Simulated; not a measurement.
# Timings for CH6O3Si: PBE, CCSD(T) and more

CH6O3Si (SMILES O[SiH2]C(O)O) has 11 atoms, and is taken here as neutral and with spin multiplicity 1. A run at the CCSD(T)/def2-TZVPP level (250 basis functions) finished in 2.4 min, on 4 threads of an Arm Neoverse V2. Every run below took under five minutes.

Neighbour distances include: Si–O 1.65 Å, Si–C 1.90 Å, C–O 1.41 Å, Si–H 1.48 to 1.49 Å. Single points, computed with an electronic-structure code. Each run used 4 threads of an Arm Neoverse V2.

| Method | Basis | Energy (hartree) | Correlation energy (hartree) | HOMO–LUMO gap (eV) | Dipole (D) | Wall time | Notes |
| --- | --- | --- | --- | --- | --- | --- | --- |
| PBE-D4 | def2-TZVPP (250 functions) | −556.60766 | – | 5.35 | 1.32 | 2.1 s | also forces |
| r²SCAN-D4 | def2-TZVPP (250 functions) | −556.88499 | – | 6.15 | 1.33 | 4.2 s | also forces |
| PBE0-D4 | def2-TZVPP (250 functions) | −556.63916 | – | 7.73 | – | 2.5 s |  |
| ωB97M-V | def2-TZVPP (250 functions) | −556.93537 | – | 11.67 | 1.32 | 9.5 s | also forces |
| ωB97X-V | def2-TZVPP (250 functions) | −556.91140 | – | 12.15 | – | 6.5 s |  |
| B2PLYP | def2-TZVPP (250 functions) | −556.74287 | – | – | – | 4.6 s | 9 frozen orbitals |
| MP2 | def2-QZVPP (478 functions) | −556.16685 | −1.09639 | – | – | 19 s | 9 frozen orbitals |
| CCSD(T) | def2-TZVPP (250 functions) | −556.13213 | −1.08357 | – | – | 2.4 min | 9 frozen orbitals |

At the same numerical settings on the same kind of machine, r²SCAN-D4/def2-TZVPP took about 1.9 times as long as PBE-D4/def2-TZVPP, and ωB97M-V/def2-TZVPP about 4.4 times. No ratio to PBE-D4/def2-TZVPP is drawn for the other higher levels, since the runs differ in settings.

The CCSD(T)/def2-TZVPP run was launched with `dft run in.yaml --threads 4 --pin off --events-out ev --progress --plain --max-ram 10444MiB`.

Each time is the wall time of a single run on a host shared with other jobs, which makes it rough. The times of the program are those of a development build of December 2026. Unless noted, its times include a search for a lower state from other starts. Results belong to these settings; their convergence is not shown here.
